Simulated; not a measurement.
# How long does r²SCAN take for SrMn?

The system is a crystal of composition SrMn. A run at the r²SCAN level (2 atoms, 10×10×10 k mesh) finished in 18 s, on 2 threads of an Arm Neoverse V1. Every run below took under five minutes.

Cell: 2 atoms, space group Pm-3m, edges of 3.900 Å, angles of 90°, 29.65 Å³ per atom. Single points with forces, stress and populations, run with an electronic-structure code. Settings: spin-polarised. Hardware for each run: 2 threads of an Arm Neoverse V1.

| Method | Basis | k mesh | Gap (eV) | Pressure (GPa) | Net moment (μB) | Wall time |
| --- | --- | --- | --- | --- | --- | --- |
| PBE | PAW, 420 eV | 6×6×6 | none | 0.0 | 3.87 | 2.4 s |
| r²SCAN | PAW, 500 eV | 10×10×10 | none | 1.4 | 3.82 | 18 s |

No cost ratio is given, since the runs differ in settings.

Starting cell: 4 atoms, space group Pm-3m, edges of 3.972, 5.617 and 7.944 Å, angles of 45°, 90° and 90°, 31.33 Å³ per atom. Relaxation at fixed volume, run with an electronic-structure code. Further output: populations. Settings: plane waves to 500 eV with PAW; a 10×10×5 k mesh; spin-polarised; started from an earlier run. r²SCAN took 3.1 min on 2 threads of an Arm Neoverse V1. Result: no gap.

The r²SCAN (single point) run was launched with `dft run input.yaml --threads 2 --pin off --max-ram 2662MiB --backend cpu --events-out ev --progress --plain --runs-dir out`.

Each time is the wall time of a single run on a host shared with other jobs, which makes it rough. The times of the program are those of a development build of December 2026. With spin, its times can include a search for a lower state. Results belong to these settings; their convergence is not shown here.
